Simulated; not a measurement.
# In2Si2O7 at 2 levels of theory: results, times and hardware

The system is a periodic cell of composition In2Si2O7. A relaxation of the atoms at the r²SCAN level (22 atoms, 4×4×4 k mesh) needed 53 s, on 4 threads of an Arm Neoverse N1. Every run below took under a minute.

Starting cell: 22 atoms, space group Fd-3m, edges of 6.656 Å, angles of 60°, 9.48 Å³ per atom. Relaxations of the atoms, run with an electronic-structure code. Further output: populations and field gradients. Settings: no spin polarisation.

| Method | Basis | k mesh | Gap (eV) | Wall time | Hardware | Notes |
| --- | --- | --- | --- | --- | --- | --- |
| PBE | PAW, 420 eV | 5×5×5 | 2.14 | 39 s | 1 thread, Intel Xeon Platinum 8488C (Sapphire Rapids) |  |
| r²SCAN | PAW, 500 eV | 4×4×4 | 2.72 | 53 s | 4 threads, Arm Neoverse N1 | also fields on a grid |

No ratio is drawn from the two times, since the runs differ in hardware and settings.

The r²SCAN run was launched with `dft run input.yaml --threads 4 --pin off --max-ram 8192MiB --backend cpu --events-out ev --progress --plain --runs-dir out`.

Times are wall-clock times, each measured once on a shared host, where other jobs can slow it. The times of the program are those of a development build of December 2026. Gaps are read on the k mesh, which can miss the band edges. Results belong to these settings; their convergence is not shown here.
